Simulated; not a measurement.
Sr3Ca at 2 levels of theory: results, times and hardware

The system is a crystal of composition Sr3Ca. A relaxation of cell and atoms at the r²SCAN level (8 atoms, 6×6×6 k mesh) took 5.9 min, on 1 thread of an Arm Neoverse V1.

Starting cell: 8 atoms, space group P6_3/mmc, edges of 8.438, 8.438 and 6.891 Å, angles of 90°, 90° and 120°, 53.11 Å³ per atom. Relaxations of cell and atoms, run with an electronic-structure code. Settings: a 6×6×6 k mesh; no spin polarisation. Hardware for each run: 1 thread of an Arm Neoverse V1.

Method  Basis        Relaxed volume (Å³/atom)  Gap (eV)  Wall time
PBE     PAW, 420 eV  51.78                     none      2.5 min
r²SCAN  PAW, 500 eV  53.33                     none      5.9 min

No ratio is drawn from the two times, since the runs differ in settings.

The r²SCAN run was launched with:
    dft run input.yaml --threads 1 --pin off --max-ram 3072MiB --backend cpu --events-out ev --progress --plain --runs-dir out

Times are wall-clock times, each measured once on a shared host, where other jobs can slow it. The program was a development build of December 2026, and later builds may differ in speed. Results belong to these settings; their convergence is not shown here.
